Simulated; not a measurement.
# What PBE and RPA@PBE cost for C6H15InO

C6H15InO has 23 atoms, and is taken here as neutral and with spin multiplicity 1. A run at the RPA@PBE/def2-TZVP level (357 basis functions) finished in 25 s, on 4 threads of an Arm Neoverse V1, building on an earlier run. Every run below took under a minute.

Neighbour distances include: In–O 2.04 Å, In–C 2.17 to 2.18 Å, C–O 1.40 Å, C–C 1.52 to 1.53 Å. Single points, run with an electronic-structure code. Settings: no search from other starts. Each one ran with 4 threads of an Arm Neoverse V1.

| Method | Basis | Energy (hartree) | Correlation energy (hartree) | HOMO–LUMO gap (eV) | Dipole (D) | Wall time | Notes |
| --- | --- | --- | --- | --- | --- | --- | --- |
| PBE-D4 | def2-TZVP (357 functions) | −502.73665 | – | 3.75 | 2.25 | 8.0 s | core potential; started from an earlier run; also forces |
| r²SCAN-D4 | def2-TZVP (357 functions) | −503.02544 | – | 4.22 | – | 12 s | core potential; started from an earlier run |
| HF | STO-3G (77 functions) | −5989.93091 | – | 13.03 | – | 0.80 s |  |
| PBE0-D4 | def2-TZVP (357 functions) | −502.77483 | – | 5.76 | – | 12 s | core potential; started from an earlier run |
| r²SCAN0-D4 | def2-TZVP (357 functions) | −502.95928 | – | 6.06 | – | 16 s | core potential; started from an earlier run |
| ωB97M-V | def2-TZVP (357 functions) | −502.91414 | – | 9.31 | – | 29 s | core potential; started from an earlier run |
| MP2 | def2-TZVP (357 functions) | −501.66887 | −1.55751 | – | – | 14 s | 11 frozen orbitals; core potential; started from an earlier run |
| RPA@PBE | def2-TZVP (357 functions) | −502.52058 | −2.50541 | – | – | 25 s | 11 frozen orbitals; core potential; started from an earlier run |

No ratio to PBE-D4/def2-TZVP is drawn for the higher levels, since the runs differ in settings.

The RPA@PBE/def2-TZVP run was launched with `dft run in.yaml --threads 4 --pin off --events-out ev --progress --plain --max-ram 4787MiB`.

Times are wall-clock times, each measured once on a host shared with other jobs, which makes it rough. The program was a development build of December 2026, and later builds may differ in speed. Results belong to these settings; their convergence is not shown here.
